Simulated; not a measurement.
# What r²SCAN and PBE0 cost for GeH5SO

GeH5SO (SMILES [OH][GeH2][SH2+]) has 8 atoms, and is taken here with a charge of +1 and with spin multiplicity 1. A geometry optimisation at the PBE0/def2-SVP level (89 basis functions) needed 93 s, on 1 thread of an Arm Neoverse V1. Every run below took under five minutes.

Neighbour distances at the start include: Ge–S 2.44 Å, Ge–O 1.69 Å, Ge–H 1.50 Å, S–H 1.34 Å. Geometry optimisation, computed with an electronic-structure code. Settings: def2-SVP (89 functions). PBE0 took 93 s on 1 thread of an Arm Neoverse V1. Result: energy −2552.24037 hartree.

Neighbour distances at the start include: Ge–S 2.51 Å, Ge–O 1.75 Å, Ge–H 1.53 to 1.54 Å, S–H 1.37 Å. Geometry optimisation, run with an electronic-structure code. Settings: def2-SVP (89 functions). r²SCAN-D4 took 68 s on 1 thread of an Arm Neoverse V1. Result: energy −2552.65408 hartree.

The PBE0 run was launched with `dft run input.yaml --threads 1 --pin off --max-ram 2048MiB --backend cpu --events-out ev --progress --plain --runs-dir out`.

Each time is the wall time of a single run on a shared host, where other jobs can slow it. The program was a development build of December 2026, and later builds may differ in speed. Unless noted, its times include a search for a lower state from other starts. Results belong to these settings; their convergence is not shown here.
